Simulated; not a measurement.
# What r²SCAN and PBE0 cost for CH2NS

CH2NS (SMILES N=C[S-]) has 5 atoms, and is taken here with a charge of −1 and with spin multiplicity 3, which need not be its ground state. A run at the PBE0/def2-TZVPD level (138 basis functions) needed 61 s, on 2 threads of an Arm Neoverse V1. Every run below took under five minutes.

Neighbour distances: C–S 1.71 Å, C–N 1.29 Å, N–H 1.02 Å, C–H 1.11 Å. Single point, run with an electronic-structure code. Settings: def2-TZVPD (138 functions); unrestricted. PBE0 took 61 s on 2 threads of an Arm Neoverse V1. Result: energy −491.95083 hartree.

Another geometry was used too. Neighbour distances: C–S 1.68 Å, C–N 1.28 Å, N–H 1.02 Å, C–H 1.12 Å. Single point, run with an electronic-structure code. Settings: def2-SVPD (83 functions); unrestricted; no search from other starts. r²SCAN-D4 took 2.8 s on 2 threads of an Arm Neoverse V1. Result: energy −491.88244 hartree.

The PBE0/def2-TZVPD run was launched with `dft run input.yaml --threads 2 --pin off --max-ram 4350MiB --events-out events.jsonl --progress --plain --runs-dir runs`.

Times are wall-clock times, each measured once on a shared host, where other jobs can slow it. The program was a development build of December 2026, and later builds may differ in speed. Unless noted, its times include a search for a lower state from other starts. Results belong to these settings; their convergence is not shown here.
